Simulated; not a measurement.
Timings for CH5FOSeSi: BLYP, CCSD(T) and more

CH5FOSeSi (SMILES CO[SiH](F)[SeH]) has 10 atoms, and is taken here as neutral and with spin multiplicity 1. A run at the CCSD(T)/def2-TZVPP level (253 basis functions) took 2.3 min, on 4 threads of an Intel Xeon Platinum 8488C (Sapphire Rapids). Every run below took under five minutes.

Neighbour distances include: Si–Se 2.26 Å, Si–F 1.59 Å, Si–O 1.62 Å, C–O 1.41 Å. Single points, computed with an electronic-structure code. Hardware for each run: 4 threads of an Intel Xeon Platinum 8488C (Sapphire Rapids).

Method     Basis                       Energy (hartree)  Correlation energy (hartree)  HOMO–LUMO gap (eV)  Dipole (D)  Wall time  Notes
BLYP-D4    def2-TZVPP (253 functions)  −2907.46988       –                             5.19                –           1.5 s
revPBE-D4  def2-TZVPP (253 functions)  −2907.14887       –                             5.31                –           1.4 s
B97M-V     def2-TZVPP (253 functions)  −2906.89438       –                             5.85                –           6.0 s
r²SCAN-D4  def2-TZVPP (253 functions)  −2907.32899       –                             5.89                2.15        3.0 s      also forces
BHLYP-D4   def2-TZVPP (253 functions)  −2907.36854       –                             9.27                –           2.5 s
HSE06-D4   def2-TZVPP (253 functions)  −2906.82605       –                             6.60                –           2.6 s
PBE0-D4    def2-TZVPP (253 functions)  −2906.83985       –                             7.38                –           2.4 s
PBE-QIDH   def2-TZVPP (253 functions)  −2906.40882       –                             –                   –           4.4 s      17 frozen orbitals
MP2        def2-QZVPP (480 functions)  −2905.59191       −1.41966                      –                   –           18 s       17 frozen orbitals
RPA@PBE    def2-TZVPP (253 functions)  −2905.68557       −1.65209                      –                   –           4.0 s      17 frozen orbitals
CCSD(T)    def2-TZVPP (253 functions)  −2905.22361       −1.11886                      –                   –           2.3 min    17 frozen orbitals

On like hardware and at like settings, PBE-QIDH/def2-TZVPP took about 2.9 times as long as BLYP-D4/def2-TZVPP, RPA@PBE/def2-TZVPP about 2.6 times and CCSD(T)/def2-TZVPP about 92 times. No ratio to BLYP-D4/def2-TZVPP is drawn for r²SCAN-D4/def2-TZVPP or MP2/def2-QZVPP, since the runs differ in settings.

The CCSD(T)/def2-TZVPP run was launched with:
    dft run in.yaml --threads 4 --pin off --events-out ev --progress --plain --max-ram 10444MiB

Times are wall-clock times, each measured once on a shared host, where other jobs can slow it. The times of the program are those of a development build of December 2026. Unless noted, its times include a search for a lower state from other starts. Results belong to these settings; their convergence is not shown here.
